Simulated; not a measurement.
# C15H9N: results and run times by method

C15H9N (SMILES c1cc2ccc3ccc4cncc(c2c1)c34) has 25 atoms, and is taken here as neutral and with spin multiplicity 3, which need not be its ground state. A run at the PBE0-D4/def2-SVP level (269 basis functions) needed 11 s, on 6 threads of an Intel Xeon 6975P-C (Granite Rapids). Every run below took under a minute.

Neighbour distances: C–N 1.32 to 1.36 Å, C–C 1.36 to 1.50 Å, C–H 1.09 to 1.10 Å. Single points, computed with an electronic-structure code. Settings: def2-SVP (269 functions); unrestricted; no search from other starts. Each run used 6 threads of an Intel Xeon 6975P-C (Granite Rapids).

| Method | Energy (hartree) | Wall time | Notes |
| --- | --- | --- | --- |
| PBE-D4 | −630.48214 | 4.8 s | started from an earlier run |
| PBE0-D4 | −630.52191 | 11 s |  |

No cost ratio is given, since the runs differ in settings.

The PBE0-D4 run was launched with `dft run in.yaml --threads 6 --pin off --events-out ev --progress --plain --max-ram 7833MiB`.

Each time is the wall time of a single run on a host shared with other jobs, which makes it rough. The times of the program are those of a development build of December 2026. The results hold for the settings shown, and need not be converged.
